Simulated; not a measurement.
# What r²SCAN and CCSD(T) cost for LiGeNH2O

LiGeNH2O has 6 atoms, and is taken here as neutral and with spin multiplicity 1. A run at the CCSD(T)/def2-TZVPP level (157 basis functions) needed 60 s, on 2 threads of an Intel Xeon at 2.5 GHz (Skylake/Cascade Lake). Every run below took under five minutes.

Neighbour distances include: Ge–O 1.94 Å, Ge–N 1.77 Å, Li–Ge 2.62 Å, Li–O 1.80 Å. Single points, run with an electronic-structure code. Each one ran with 2 threads of an Intel Xeon at 2.5 GHz (Skylake/Cascade Lake).

| Method | Basis | Energy (hartree) | Correlation energy (hartree) | HOMO–LUMO gap (eV) | Dipole (D) | Wall time | Notes |
| --- | --- | --- | --- | --- | --- | --- | --- |
| PBE0 | def2-TZVPD (166 functions) | −2215.42595 | – | 5.38 | 3.15 | 8.1 s | also forces |
| CCSD(T) | def2-TZVPP (157 functions) | −2214.20772 | −0.77525 | – | – | 60 s | 11 frozen orbitals |

No cost ratio is given, since the runs differ in settings.

Another geometry was used too. Neighbour distances include: Ge–O 2.02 Å, Ge–N 1.73 Å, Li–Ge 2.65 Å, Li–O 1.79 Å. Single point, computed with an electronic-structure code. Settings: def2-SVP (79 functions); no search from other starts. r²SCAN-D4 took 3.3 s on 2 threads of an Intel Xeon at 2.5 GHz (Skylake/Cascade Lake). Result: energy −2215.34505 hartree, HOMO–LUMO gap 3.98 eV.

The CCSD(T)/def2-TZVPP run was launched with `dft run input.yaml --threads 2 --pin off --max-ram 4350MiB --events-out events.jsonl --progress --plain --runs-dir runs`.

Each time is the wall time of a single run on a shared host, where other jobs can slow it. The program was a development build of December 2026, and later builds may differ in speed. Unless noted, its times include a search for a lower state from other starts. The results hold for the settings shown, and need not be converged.
